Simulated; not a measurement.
# How long does r²SCAN take for Na2TiTe3?

The system is a crystal of composition Na2TiTe3. A run at the r²SCAN level (6 atoms, 10×10×10 k mesh) needed 2.9 min, on 1 thread of an Arm Neoverse V1.

Cell: 6 atoms, space group Immm, edges of 7.947 Å, angles of 151.1°, 135.8° and 53.7°, 28.09 Å³ per atom. Single points with forces and stress, computed with an electronic-structure code. Settings: a 10×10×10 k mesh; no spin polarisation. Hardware for each run: 1 thread of an Arm Neoverse V1.
- PBE (plane waves to 420 eV with PAW; also bands on a path, DOS, Bader charges, populations and fields on a grid): 4.4 min; no gap, pressure 0.0 GPa, largest force 0.001 eV/Å
- r²SCAN (plane waves to 500 eV with PAW): 2.9 min; no gap, pressure −0.5 GPa, largest force 0.027 eV/Å

No ratio is drawn from the two times, since the runs differ in settings.

The r²SCAN run was launched with `dft run input.yaml --threads 1 --pin off --max-ram 2560MiB --backend cpu --events-out ev --progress --plain --runs-dir out`.

Each time is the wall time of a single run on a shared host, where other jobs can slow it. The times of the program are those of a development build of December 2026. Results belong to these settings; their convergence is not shown here.
